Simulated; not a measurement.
# How long does CCSD(T) take for GaBHCl2F?

GaBHCl2F has 6 atoms, and is taken here as neutral and with spin multiplicity 1. A run at the CCSD(T)/def2-SVP level (101 basis functions) needed 14 s, on 1 thread of an Arm Neoverse V1.

Neighbour distances: Ga–Cl 2.73 Å, B–Cl 1.93 Å, B–F 1.41 Å, B–H 1.19 Å. Single points, run with an electronic-structure code. Hardware for each run: 1 thread of an Arm Neoverse V1.

| Method | Basis | Energy (hartree) | Correlation energy (hartree) | HOMO–LUMO gap (eV) | Dipole (D) | Wall time | Notes |
| --- | --- | --- | --- | --- | --- | --- | --- |
| PBE0 | def2-TZVPD (232 functions) | −2970.10327 | – | 6.30 | 3.21 | 22 s | also forces |
| MP2 | def2-TZVPP (208 functions) | −2968.12944 | −0.94644 | – | – | 11 s | 21 frozen orbitals |
| CCSD(T) | def2-SVP (101 functions) | −2967.25868 | −0.78591 | – | – | 14 s | 21 frozen orbitals |

No ratio to PBE0/def2-TZVPD is drawn for MP2/def2-TZVPP or CCSD(T)/def2-SVP, since the runs differ in settings.

Another geometry was used too. Neighbour distances: Ga–Cl 2.61 Å, B–Cl 1.85 Å, B–F 1.42 Å, B–H 1.17 Å. Single point, computed with an electronic-structure code. Settings: def2-SVP (101 functions); no search from other starts. r²SCAN-D4 took 3.9 s on 1 thread of an Arm Neoverse V1. Result: energy −2969.95351 hartree, HOMO–LUMO gap 4.90 eV.

The CCSD(T)/def2-SVP run was launched with `dft run input.yaml --threads 1 --pin off --max-ram 2610MiB --events-out events.jsonl --progress --plain --runs-dir runs`.

Each time is the wall time of a single run on a shared host, where other jobs can slow it. The program was a development build of December 2026, and later builds may differ in speed. Unless noted, its times include a search for a lower state from other starts. The results hold for the settings shown, and need not be converged.
